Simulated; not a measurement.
# C3H6As2O3Ru: results and run times by method

C3H6As2O3Ru has 15 atoms, and is taken here as neutral and with spin multiplicity 1. A run at the RPA@PBE/def2-SVP level (209 basis functions) took 12 s, on 4 threads of an Arm Neoverse V2, building on an earlier run. Every run below took under a minute.

Neighbour distances: Ru–As 2.41 Å, Ru–C 1.91 Å, C–O 1.15 Å, As–H 1.51 Å. Single points, run with an electronic-structure code. Settings: no search from other starts.

| Method | Basis | Energy (hartree) | Correlation energy (hartree) | HOMO–LUMO gap (eV) | Wall time | Hardware | Notes |
| --- | --- | --- | --- | --- | --- | --- | --- |
| PBE-D4 | def2-SVP (209 functions) | −4908.54656 | – | 3.04 | 4.0 s | 4 threads, Arm Neoverse V2 | core potential; started from an earlier run |
| r²SCAN-D4 | def2-TZVP (358 functions) | −4910.37613 | – | 3.39 | 15 s | 4 threads, Arm Neoverse V2 | core potential; started from an earlier run |
| HF | STO-3G (99 functions) | −9153.51338 | – | 11.18 | 1.4 s | 4 threads, Arm Neoverse V2 |  |
| B3LYP-D4 | def2-TZVP (358 functions) | −4910.64500 | – | 4.49 | 21 s | 4 threads, Arm Neoverse V2 | core potential; started from an earlier run |
| PBE0-D4 | def2-SVP (209 functions) | −4908.60450 | – | 5.08 | 8.0 s | 4 threads, Arm Neoverse V2 | core potential; started from an earlier run |
| PBE0-D4 | def2-TZVPD (433 functions) | −4909.58299 | – | 4.85 | 5.5 s | 1 × NVIDIA H100 + 2 threads, AMD EPYC 7R13 (Zen 3) | core potential; started from an earlier run |
| PBE-QIDH | def2-mTZVPP (264 functions) | −4908.57832 | – | – | 54 s | 4 threads, Arm Neoverse V2 | 24 frozen orbitals; core potential; also forces |
| MP2 | def2-SVP (209 functions) | −4905.33216 | −1.96871 | – | 8.0 s | 4 threads, Arm Neoverse V2 | 24 frozen orbitals; core potential; started from an earlier run |
| RPA@PBE | def2-SVP (209 functions) | −4905.99403 | −2.76683 | – | 12 s | 4 threads, Arm Neoverse V2 | 24 frozen orbitals; core potential; started from an earlier run |

No ratio to PBE-D4/def2-SVP is drawn for the higher levels, because of different hardware or settings or a start from an earlier run.

The RPA@PBE/def2-SVP run was launched with `dft run in.yaml --threads 4 --pin off --events-out ev --progress --plain --max-ram 4787MiB`.

Each time is the wall time of a single run on a host shared with other jobs, which makes it rough. Other jobs may have used the GPU too. The times of the program are those of a development build of December 2026. The results hold for the settings shown, and need not be converged.
